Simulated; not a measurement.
# MgCr2Sb2P4O16: results and run times by method

The system is a periodic cell of composition MgCr2Sb2P4O16. A run at the r²SCAN level (25 atoms, 7×5×3 k mesh) needed 2.1 min, on 2 threads of an AMD EPYC 9R45 (Zen 5).

Cell: 25 atoms, space group P-1, edges of 4.899, 6.533 and 11.048 Å, angles of 85.3°, 89.5° and 89.4°, 14.10 Å³ per atom. Single points with forces, stress, populations and field gradients, run with an electronic-structure code. Settings: a 7×5×3 k mesh; no spin polarisation. Each run used 2 threads of an AMD EPYC 9R45 (Zen 5).
- PBE (plane waves to 420 eV with PAW): 67 s; no gap, pressure −1.3 GPa, largest force 0.820 eV/Å
- r²SCAN (plane waves to 500 eV with PAW): 2.1 min; gap 0.59 eV, pressure −5.8 GPa, largest force 0.764 eV/Å

No ratio is drawn from the two times, since the runs differ in settings. The forces show that the atoms are well away from equilibrium.

The r²SCAN run was launched with `dft run input.yaml --threads 2 --pin off --max-ram 5120MiB --backend cpu --events-out ev --progress --plain --runs-dir out`.

Each time is the wall time of a single run on a shared host, where other jobs can slow it. The program was a development build of December 2026, and later builds may differ in speed. Gaps are read on the k mesh, which can miss the band edges. The results hold for the settings shown, and need not be converged.
